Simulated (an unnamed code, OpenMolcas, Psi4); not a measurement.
# Timings for SnGeH6: PBE, CCSD(T) and more

SnGeH6 (SMILES [GeH3][SnH3]) has 8 atoms, and is taken here as neutral and with spin multiplicity 3, which need not be its ground state. A run at the CCSD(T)/def2-SVP level (88 basis functions) took 2.4 min in the unnamed code, on 1 thread of an Arm Neoverse V2.

Neighbour distances: Sn–Ge 2.60 Å, Sn–H 1.71 Å, Ge–H 1.54 Å. Single points, computed with the unnamed code. Settings: def2-SVP (88 functions); unrestricted; core potential. Each run used 1 thread of an Arm Neoverse V2.

| Method | Energy (hartree) | Correlation energy (hartree) | Wall time | Notes |
| --- | --- | --- | --- | --- |
| PBE | −2294.06456 | – | 16 s |  |
| SVWN5 | −2290.85691 | – | 9.0 s |  |
| r²SCAN | −2294.46893 | – | 36 s |  |
| HF | −2291.68041 | – | 19 s |  |
| B3LYP | −2294.52231 | – | 23 s |  |
| PBE0 | −2294.13212 | – | 23 s |  |
| ωB97M-V | −2294.19786 | – | 3.0 min |  |
| B2PLYP | −2293.71816 | – | 32 s | 13 frozen orbitals |
| MP2 | −2292.03938 | −0.35897 | 20 s | 13 frozen orbitals |
| RPA@PBE0 | −2292.22537 | −0.56944 | 30 s | 13 frozen orbitals |
| CCSD(T) | −2292.08877 | −0.40836 | 2.4 min | 13 frozen orbitals |

No ratio to PBE is drawn for the higher levels, because of different settings or searches for a lower state. MP2 gives 88 % of the correlation energy of CCSD(T).

The geometry is the same as above. Single points, computed with Psi4 1.11. Settings: def2-SVP (88 functions); unrestricted; core potential.

| Method | Energy (hartree) | Correlation energy (hartree) | Dipole (D) | Notes |
| --- | --- | --- | --- | --- |
| revPBE | −2294.28616 | – | 0.96 | also forces |
| M06-L | −2294.48924 | – | 1.18 | also forces |
| HF | −2291.68041 | – | 1.38 |  |
| B3LYP | −2294.52231 | – | 0.95 | also forces |
| DSD-PBEP86 | −2293.07933 | – | – | 13 frozen orbitals; density fitting for correlation |
| MP2 | −2292.03938 | −0.35897 | – | 13 frozen orbitals |
| MP3 | −2292.06043 | −0.38002 | – | 13 frozen orbitals |
| CCSD | −2292.07726 | −0.39685 | – | 13 frozen orbitals |

MP2 gives 90 % of the correlation energy of CCSD.

The geometry is the same as above. Single points, computed with OpenMolcas 26.06. Settings: def2-SVP (88 functions); unrestricted; core potential. Each one ran with 1 thread of an Intel Xeon 6975P-C (Granite Rapids).

| Method | Energy (hartree) | Dipole (D) |
| --- | --- | --- |
| PBE | −2294.06456 | 0.95 |
| r²SCAN | −2294.46875 | 1.05 |
| HF | −2291.67337 | 0.29 |
| PBE0 | −2294.13212 | 1.04 |

The CCSD(T) run was launched with `dft run run.yaml --threads 1 --pin off --max-ram 3480MiB --events-out events.jsonl --progress --plain --runs-dir runs`.

Times are wall-clock times, each measured once on a host shared with other jobs, which makes it rough. The unnamed code was a development build of December 2026, and later builds may differ in speed. Unless noted, its times include a search for a lower state from other starts. Results belong to these settings; their convergence is not shown here.
